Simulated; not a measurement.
# The cost of calculations on Ag3O

Ag3O has 4 atoms, and is taken here as neutral and with spin multiplicity 2. A run at the PBE0-D4/def2-TZVP level (151 basis functions) needed 4.3 s, on 4 threads of an Arm Neoverse V2, building on an earlier run. Every run below took under ten seconds.

Neighbour distances: Ag–Ag 3.58 Å, Ag–O 2.07 Å. Single points, computed with an electronic-structure code. Settings: def2-TZVP (151 functions); unrestricted; no search from other starts; core potential; started from an earlier run. Each one ran with 4 threads of an Arm Neoverse V2.
- PBE-D4: 3.2 s; energy −516.17581 hartree
- r²SCAN-D4: 7.5 s; energy −516.31148 hartree
- PBE0-D4: 4.3 s; energy −516.09780 hartree

No ratio to PBE-D4 is drawn for r²SCAN-D4 or PBE0-D4, because of a start from an earlier run.

The PBE0-D4 run was launched with `dft run in.yaml --threads 4 --pin off --events-out ev --progress --plain --max-ram 3916MiB`.

Times are wall-clock times, each measured once on a shared host, where other jobs can slow it. The program was a development build of December 2026, and later builds may differ in speed. The results hold for the settings shown, and need not be converged.
